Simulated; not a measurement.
# Na2Al3 at 2 levels of theory: results, times and hardware

The system is a crystal of composition Na2Al3. A run at the r²SCAN level (10 atoms, 8×8×8 k mesh) finished in 58 s, on 1 thread of an Intel Xeon at 2.7 GHz. Every run below took under five minutes.

Cell: 10 atoms, space group I4/mmm, edges of 8.025 Å, angles of 134.6°, 134.6° and 66.1°, 25.79 Å³ per atom. Single points with forces and stress, run with an electronic-structure code. Settings: an 8×8×8 k mesh; no spin polarisation. Each run used 1 thread of an Intel Xeon at 2.7 GHz.
- PBE (plane waves to 420 eV with PAW; also bands on a path, DOS, Bader charges and populations): 3.8 min; no gap, pressure 0.0 GPa, largest force 0.006 eV/Å
- r²SCAN (plane waves to 500 eV with PAW): 58 s; no gap, pressure −0.5 GPa, largest force 0.138 eV/Å

No ratio is drawn from the two times, since the runs differ in settings.

The r²SCAN run was launched with `dft run input.yaml --threads 1 --pin off --max-ram 2560MiB --backend cpu --events-out ev --progress --plain --runs-dir out`.

Each time is the wall time of a single run on a shared host, where other jobs can slow it. The program was a development build of December 2026, and later builds may differ in speed. The results hold for the settings shown, and need not be converged.
